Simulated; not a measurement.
# What PBE and r²SCAN cost for CsSrCl3

The system is a crystal of composition CsSrCl3. A relaxation of cell and atoms at the r²SCAN level (10 atoms, 4×4×4 k mesh) took 2.2 min, on 1 thread of an Arm Neoverse V2. Every run below took under five minutes.

Starting cell: 10 atoms, space group P4/mbm, edges of 7.868, 7.868 and 5.757 Å, angles of 90°, 35.64 Å³ per atom. Relaxations of cell and atoms, computed with an electronic-structure code. Settings: a 4×4×4 k mesh; no spin polarisation.

| Method | Basis | Relaxed volume (Å³/atom) | Gap (eV) | Wall time | Hardware |
| --- | --- | --- | --- | --- | --- |
| PBE | PAW, 420 eV | 36.60 | 5.14 | 2.2 min | 1 thread, Arm Neoverse V1 |
| r²SCAN | PAW, 500 eV | 35.56 | 5.92 | 2.2 min | 1 thread, Arm Neoverse V2 |

No cost ratio is given, since the runs differ in hardware and settings.

The r²SCAN run was launched with `dft run input.yaml --threads 1 --pin off --max-ram 2560MiB --backend cpu --events-out ev --progress --plain --runs-dir out`.

Each time is the wall time of a single run on a host shared with other jobs, which makes it rough. The times of the program are those of a development build of December 2026. Gaps are read on the k mesh, which can miss the band edges. Results belong to these settings; their convergence is not shown here.
